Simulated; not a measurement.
# C6H3Li3: results and run times by method

C6H3Li3 has 12 atoms, and is taken here as neutral and with spin multiplicity 1. A run at the CCSD(T)/def2-SVP level (126 basis functions) took 17 s, on 2 threads of an Intel Xeon Platinum 8488C (Sapphire Rapids). Every run below took under a minute.

Neighbour distances: C–C 1.24 Å, Li–C 2.01 to 2.35 Å, Li–Li 3.08 Å, C–H 1.08 Å. Single points, computed with an electronic-structure code. Each run used 2 threads of an Intel Xeon Platinum 8488C (Sapphire Rapids).

| Method | Basis | Energy (hartree) | Correlation energy (hartree) | HOMO–LUMO gap (eV) | Wall time | Notes |
| --- | --- | --- | --- | --- | --- | --- |
| PBE0 | def2-SVPD (180 functions) | −252.38983 | – | 6.83 | 5.4 s | also forces |
| MP2 | def2-TZVPP (285 functions) | −252.37138 | −1.03805 | – | 6.6 s | 6 frozen orbitals |
| CCSD(T) | def2-SVP (126 functions) | −251.91153 | −0.86196 | – | 17 s | 6 frozen orbitals |

No ratio to PBE0/def2-SVPD is drawn for MP2/def2-TZVPP or CCSD(T)/def2-SVP, since the runs differ in settings.

Another geometry was used too. Neighbour distances: C–C 1.21 Å, Li–C 1.94 to 2.38 Å, Li–Li 2.88 Å, C–H 1.06 Å. Single point, run with an electronic-structure code. Settings: def2-SVP (126 functions); no search from other starts. r²SCAN-D4 took 1.7 s on 2 threads of an Intel Xeon Platinum 8488C (Sapphire Rapids). Result: energy −252.55855 hartree.

The CCSD(T)/def2-SVP run was launched with `dft run input.yaml --threads 2 --pin off --max-ram 4350MiB --events-out events.jsonl --progress --plain --runs-dir runs`.

Each time is the wall time of a single run on a host shared with other jobs, which makes it rough. The times of the program are those of a development build of December 2026. Unless noted, its times include a search for a lower state from other starts. Results belong to these settings; their convergence is not shown here.
